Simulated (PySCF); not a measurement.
What ωB97X-D and PBE0 cost for C8H16NP

C8H16NP (SMILES CC#CP(C)N(CC)CC) has 26 atoms, and is taken here as neutral and with spin multiplicity 1. An NMR calculation at the PBE0/pcSseg-1 level (257 basis functions) finished in 72 s in PySCF, on 1 thread of an Intel Xeon Platinum 8488C (Sapphire Rapids). Every run below took under five minutes.

Neighbour distances include: P–N 1.76 Å, C–P 1.78 to 1.85 Å, C–N 1.45 Å, C–C 1.22 to 1.53 Å. NMR calculations, run with PySCF 2.14.0 (with in-house routines). Settings: pcSseg-1 (257 functions); density fitting. Each one ran with 1 thread of an Intel Xeon Platinum 8488C (Sapphire Rapids).

Method   Mean C shielding (ppm)  Mean H shielding (ppm)  HOMO–LUMO gap (eV)  Wall time  Notes
PBE0     143.3                   29.54                   5.63                72 s       continuum solvent, chloroform
ωB97X-D  143.2                   29.76                   9.17                94 s

No cost ratio is given, since the runs differ in settings.

Each time is the wall time of a single run on a shared host, where other jobs can slow it. The results hold for the settings shown, and need not be converged.
